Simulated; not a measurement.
# The cost of calculations on Si2H5O2

Si2H5O2 has 9 atoms, and is taken here with a charge of +1 and with spin multiplicity 1. A run at the CCSD(T)/def2-SVP level (89 basis functions) finished in 12 s, on 1 thread of an Intel Xeon at 2.5 GHz (Skylake/Cascade Lake). Every run below took under a minute.

Neighbour distances: Si–Si 2.62 Å, Si–O 1.67 to 1.83 Å, Si–H 1.47 Å, O–H 0.97 Å. Single points, run with an electronic-structure code. Hardware for each run: 1 thread of an Intel Xeon at 2.5 GHz (Skylake/Cascade Lake).
- PBE0 (def2-TZVPD, 211 functions; also forces): 22 s; energy −731.96942 hartree, HOMO–LUMO gap 7.86 eV
- MP2 (def2-TZVPP, 216 functions; 12 frozen orbitals): 15 s; energy −731.18159 hartree, correlation energy −0.69478 hartree
- CCSD(T) (def2-SVP, 89 functions; 12 frozen orbitals): 12 s; energy −730.67278 hartree, correlation energy −0.59725 hartree

No ratio to PBE0/def2-TZVPD is drawn for MP2/def2-TZVPP or CCSD(T)/def2-SVP, since the runs differ in settings.

Another geometry was used too. Neighbour distances: Si–Si 2.61 Å, Si–O 1.64 to 1.83 Å, Si–H 1.44 Å, O–H 0.97 Å. Single point, computed with an electronic-structure code. Settings: def2-SVP (89 functions); no search from other starts. r²SCAN-D4 took 4.5 s on 1 thread of an Intel Xeon at 2.5 GHz (Skylake/Cascade Lake). Result: energy −731.84168 hartree, HOMO–LUMO gap 6.40 eV.

The CCSD(T)/def2-SVP run was launched with `dft run input.yaml --threads 1 --pin off --max-ram 2610MiB --events-out events.jsonl --progress --plain --runs-dir runs`.

Each time is the wall time of a single run on a shared host, where other jobs can slow it. The program was a development build of December 2026, and later builds may differ in speed. Unless noted, its times include a search for a lower state from other starts. Results belong to these settings; their convergence is not shown here.
